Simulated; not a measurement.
# The cost of calculations on Cr2CoO4

The system is a crystal of composition Cr2CoO4. A run at the r²SCAN level (7 atoms, 8×8×6 k mesh) finished in 6.5 min, on 1 thread of an Arm Neoverse V1.

Starting cell: 7 atoms, space group Cmmm, edges of 4.003, 4.003 and 5.424 Å, angles of 90°, 90° and 96.9°, 12.33 Å³ per atom. Relaxation of cell and atoms, computed with an electronic-structure code. Further output: populations. Settings: plane waves to 420 eV with PAW; an 8×8×6 k mesh; spin-polarised. PBE took 11 min on 1 thread of an Arm Neoverse V1. Result: relaxed volume 12.53 Å³/atom, no gap, net moment 5.00 μB.

Another cell: 7 atoms, space group Cmmm, edges of 4.046, 4.046 and 5.408 Å, angles of 90°, 90° and 97.7°, 12.53 Å³ per atom. Single point with forces, stress and populations, computed with an electronic-structure code. Settings: plane waves to 500 eV with PAW; an 8×8×6 k mesh; spin-polarised. r²SCAN took 6.5 min on 1 thread of an Arm Neoverse V1. Result: no gap, pressure −1.2 GPa, net moment 5.00 μB.

The r²SCAN run was launched with `dft run input.yaml --threads 1 --pin off --max-ram 2560MiB --backend cpu --events-out ev --progress --plain --runs-dir out`.

Times are wall-clock times, each measured once on a host shared with other jobs, which makes it rough. The times of the program are those of a development build of December 2026. With spin, its times can include a search for a lower state. Some runs may not have reached the lowest state. Results belong to these settings; their convergence is not shown here.
